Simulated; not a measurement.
The cost of calculations on Ga5H4

Ga5H4 has 9 atoms, and is taken here with a charge of +1 and with spin multiplicity 3, which need not be its ground state. A run at the PBE0-D4/def2-TZVP level (264 basis functions) finished in 24 s, on 4 threads of an Arm Neoverse V2.

Neighbour distances: Ga–Ga 2.44 to 3.01 Å, Ga–H 1.57 to 1.86 Å. Single points, computed with an electronic-structure code. Settings: def2-TZVP (264 functions); unrestricted; no search from other starts. Hardware for each run: 4 threads of an Arm Neoverse V2.

Method      Energy (hartree)  Wall time  Notes
PBE-D4      −9624.97437       9.5 s      started from an earlier run
PBE0-D4     −9625.15320       24 s
r²SCANh-D4  −9626.30264       29 s       started from an earlier run

No ratio to PBE-D4 is drawn for PBE0-D4 or r²SCANh-D4, because of different settings or a start from an earlier run.

The PBE0-D4 run was launched with:
    dft run in.yaml --threads 4 --pin off --events-out ev --progress --plain --max-ram 4787MiB

Each time is the wall time of a single run on a shared host, where other jobs can slow it. The times of the program are those of a development build of December 2026. The results hold for the settings shown, and need not be converged.
